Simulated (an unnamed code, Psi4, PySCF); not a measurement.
# C2H4Al at 10 levels of theory: results, times and hardware

C2H4Al (SMILES C#[C][AlH3-]) has 7 atoms, and is taken here with a charge of −1 and with spin multiplicity 1.

Neighbour distances: Al–C 2.02 Å, C–C 1.21 Å, Al–H 1.62 Å, C–H 1.06 Å. Single points, computed with the unnamed code. Each run used 1 thread of an Arm Neoverse V2.

| Method | Basis | Energy (hartree) | Correlation energy (hartree) | HOMO–LUMO gap (eV) | Wall time | Notes |
| --- | --- | --- | --- | --- | --- | --- |
| PBE | def2-TZVP (123 functions) | −320.80410 | – | 5.55 | 9.9 s | also forces |
| HF | def2-SVP (66 functions) | −319.80888 | – | 14.30 | 1.5 s | also forces |
| B3LYP | 6-31G* (57 functions) | −321.02333 | – | 7.73 | 4.2 s | also forces |
| PBE0 | def2-SVP (66 functions) | −320.66122 | – | 7.91 | 4.5 s | also forces |
| MP2 | def2-TZVP (123 functions) | −320.38441 | −0.40005 | – | 13 s | 7 frozen orbitals; also forces |
| BCCD(T) | def2-mTZVPP (80 functions) | −320.35804 | −0.38786 | – | 20 s | 7 frozen orbitals; density fitting; also forces |
| CCSDT(Q) | pcseg-0 (39 functions) | −319.68098 | −0.25999 | – | 9.0 s | 7 frozen orbitals; density fitting |

On like hardware and at like settings, MP2/def2-TZVP took about 1.3 times as long as PBE/def2-TZVP. No ratio to PBE/def2-TZVP is drawn for the other higher levels, since the runs differ in settings.

The geometry is the same as above. Single points, computed with Psi4 1.11.

| Method | Basis | Energy (hartree) | Correlation energy (hartree) | HOMO–LUMO gap (eV) | Notes |
| --- | --- | --- | --- | --- | --- |
| PBE | def2-TZVP (123 functions) | −320.80410 | – | 5.55 |  |
| B3LYP | 6-31G* (54 functions) | −321.02008 | – | 7.73 | also forces |
| DSD-BLYP-D3(0) | aug-cc-pV(T+d)Z (239 functions) | −320.83586 | – | – | no frozen orbitals; density fitting; density fitting for correlation |
| MP2 | cc-pVTZ (150 functions) | −320.39768 | −0.41373 | – | 7 frozen orbitals |
| MP3 | 6-311+G** (98 functions) | −320.35178 | −0.38021 | – | 7 frozen orbitals |

No ratio to PBE/def2-TZVP is drawn for the higher levels, since the runs differ in hardware or settings.

Neighbour distances: Al–C 2.02 Å, C–C 1.21 Å, Al–H 1.62 Å, C–H 1.06 Å. NMR calculations with field gradients, computed with PySCF 2.14.0 (with in-house routines). Settings: pcSseg-1 (78 functions); density fitting. Each one ran with 1 thread of an Arm Neoverse V1.

| Method | Mean C shielding (ppm) | Mean H shielding (ppm) | HOMO–LUMO gap (eV) | Notes |
| --- | --- | --- | --- | --- |
| BLYP | 81.3 | 28.85 | 5.74 |  |
| PBE0 | 84.0 | 28.71 | 7.82 | also fields on a grid |

The MP3/6-311+G** run was launched with `psi4 -i calc.inp -o calc.out -n 1`.

Each time is the wall time of a single run on a shared host, where other jobs can slow it. The times of the unnamed code are those of a development build of December 2026. Unless noted, its times include a search for a lower state from other starts. Results belong to these settings; their convergence is not shown here.
